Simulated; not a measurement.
# What HF and r²SCAN cost for C4H11PSi2

C4H11PSi2 (SMILES CC#CC([SiH3])[SiH2]P) has 18 atoms, and is taken here as neutral and with spin multiplicity 1. A run at the r²SCAN-D4/def2-SVP level (165 basis functions) took 1.8 s, on 4 threads of an Arm Neoverse V2.

Neighbour distances include: Si–P 2.24 Å, Si–C 1.92 Å, C–C 1.20 to 1.45 Å, P–H 1.38 Å. Single points, computed with an electronic-structure code. Hardware for each run: 4 threads of an Arm Neoverse V2.

| Method | Basis | Energy (hartree) | Wall time | Notes |
| --- | --- | --- | --- | --- |
| r²SCAN-D4 | def2-SVP (165 functions) | −1078.74074 | 1.8 s | no search from other starts |
| HF | STO-3G (58 functions) | −1064.10793 | 0.22 s |  |

No ratio is drawn from the two times, since the runs differ in settings.

The r²SCAN-D4/def2-SVP run was launched with `dft run input.yaml --threads 4 --pin off --max-ram 7830MiB --events-out events.jsonl --progress --plain --runs-dir runs`.

Each time is the wall time of a single run on a host shared with other jobs, which makes it rough. The program was a development build of December 2026, and later builds may differ in speed. Unless noted, its times include a search for a lower state from other starts. The results hold for the settings shown, and need not be converged.
